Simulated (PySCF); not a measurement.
# C2H7BO4S at 3 levels of theory: results, times and hardware

C2H7BO4S (SMILES CS(=O)(=O)CB(O)O) has 15 atoms, and is taken here as neutral and with spin multiplicity 1. An NMR calculation at the PBE0/pcSseg-1 level (178 basis functions) took 36 s in PySCF, on 1 thread of an Arm Neoverse V1. Every run below took under a minute.

Neighbour distances include: S–O 1.44 to 1.45 Å, C–S 1.80 to 1.81 Å, B–O 1.34 to 1.35 Å, B–C 1.61 Å. NMR calculations, computed with PySCF 2.14.0 (with in-house routines). Settings: pcSseg-1 (178 functions); density fitting. Each run used 1 thread of an Arm Neoverse V1.

| Method | Mean C shielding (ppm) | Mean H shielding (ppm) | HOMO–LUMO gap (eV) | Wall time | Notes |
| --- | --- | --- | --- | --- | --- |
| revPBE | 134.5 | 28.11 | 6.76 | 37 s |  |
| PBE0 | 138.7 | 28.03 | 9.14 | 36 s | also field gradients and fields on a grid |
| ωB97X | 141.3 | 28.19 | 13.68 | 42 s | also field gradients |

No ratio to revPBE is drawn for PBE0 or ωB97X, since the runs differ in settings.

Times are wall-clock times, each measured once on a shared host, where other jobs can slow it. The results hold for the settings shown, and need not be converged.
